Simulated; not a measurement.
# Timings for C2H5AlF2: BLYP, CCSD(T) and more

C2H5AlF2 (SMILES [CH3][AlH][CH](F)F) has 10 atoms, and is taken here as neutral and with spin multiplicity 1. A run at the CCSD(T)/def2-TZVPP level (236 basis functions) took 2.2 min, on 4 threads of an Arm Neoverse V1. Every run below took under five minutes.

Neighbour distances: Al–C 1.94 to 2.02 Å, C–F 1.38 Å, Al–H 1.59 Å, C–H 1.09 to 1.10 Å. Single points, computed with an electronic-structure code. Hardware for each run: 4 threads of an Arm Neoverse V1.

| Method | Basis | Energy (hartree) | Correlation energy (hartree) | HOMO–LUMO gap (eV) | Dipole (D) | Wall time | Notes |
| --- | --- | --- | --- | --- | --- | --- | --- |
| BLYP-D4 | def2-TZVPP (236 functions) | −521.40711 | – | 3.93 | – | 1.8 s |  |
| revPBE-D4 | def2-TZVPP (236 functions) | −521.31802 | – | 3.97 | – | 1.8 s |  |
| B97M-V | def2-TZVPP (236 functions) | −521.31712 | – | 4.40 | – | 8.0 s |  |
| r²SCAN-D4 | def2-TZVPP (236 functions) | −521.28754 | – | 4.51 | 1.75 | 4.4 s | also forces |
| HSE06-D4 | def2-TZVPP (236 functions) | −521.02731 | – | 5.39 | – | 2.8 s |  |
| LC-ωPBE | def2-TZVPP (236 functions) | −521.20691 | – | 11.02 | – | 2.3 s |  |
| PBE0-D4 | def2-TZVPP (236 functions) | −521.04649 | – | 6.17 | – | 2.5 s |  |
| B2PLYP | def2-TZVPP (236 functions) | −521.14829 | – | – | – | 4.5 s | 9 frozen orbitals |
| MP2 | def2-QZVPP (448 functions) | −520.56472 | −0.99597 | – | – | 18 s | 9 frozen orbitals |
| RPA@PBE | def2-TZVPP (236 functions) | −520.96378 | −1.47699 | – | – | 4.8 s | 9 frozen orbitals |
| CCSD(T) | def2-TZVPP (236 functions) | −520.53386 | −0.98457 | – | – | 2.2 min | 9 frozen orbitals |

With matching settings and hardware, B2PLYP/def2-TZVPP took about 2.5 times as long as BLYP-D4/def2-TZVPP, RPA@PBE/def2-TZVPP about 2.6 times and CCSD(T)/def2-TZVPP about 72 times. No ratio to BLYP-D4/def2-TZVPP is drawn for r²SCAN-D4/def2-TZVPP or MP2/def2-QZVPP, since the runs differ in settings.

The CCSD(T)/def2-TZVPP run was launched with `dft run in.yaml --threads 4 --pin off --events-out ev --progress --plain --max-ram 10444MiB`.

Times are wall-clock times, each measured once on a host shared with other jobs, which makes it rough. The program was a development build of December 2026, and later builds may differ in speed. Unless noted, its times include a search for a lower state from other starts. The results hold for the settings shown, and need not be converged.
